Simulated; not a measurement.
# C4H3BrFN: results and run times by method

C4H3BrFN (SMILES Fc1cc(Br)c[nH]1) has 10 atoms, and is taken here as neutral and with spin multiplicity 1. A run at the CCSD(T)/def2-SVP level (131 basis functions) needed 42 s, on 2 threads of an Arm Neoverse V2. Every run below took under a minute.

Neighbour distances include: C–Br 1.88 Å, C–F 1.33 Å, C–N 1.36 to 1.38 Å, C–C 1.37 to 1.43 Å. Single points, run with an electronic-structure code. Each run used 2 threads of an Arm Neoverse V2.

| Method | Basis | Energy (hartree) | Correlation energy (hartree) | Wall time | Notes |
| --- | --- | --- | --- | --- | --- |
| MP2 | def2-TZVPP (276 functions) | −2880.96168 | −1.35350 | 11 s | 15 frozen orbitals |
| CCSD(T) | def2-SVP (131 functions) | −2880.09389 | −1.15698 | 42 s | 15 frozen orbitals |

No cost ratio is given, since the runs differ in settings.

Another geometry was used too. Neighbour distances include: C–Br 1.88 Å, C–F 1.33 Å, C–N 1.35 to 1.36 Å, C–C 1.36 to 1.41 Å. Single point, run with an electronic-structure code. Settings: def2-SVP (131 functions); no search from other starts. r²SCAN-D4 took 3.3 s on 2 threads of an Arm Neoverse V2. Result: energy −2882.24965 hartree, HOMO–LUMO gap 5.10 eV.

The CCSD(T)/def2-SVP run was launched with `dft run input.yaml --threads 2 --pin off --max-ram 5220MiB --events-out events.jsonl --progress --plain --runs-dir runs`.

Times are wall-clock times, each measured once on a host shared with other jobs, which makes it rough. The program was a development build of December 2026, and later builds may differ in speed. Unless noted, its times include a search for a lower state from other starts. The results hold for the settings shown, and need not be converged.
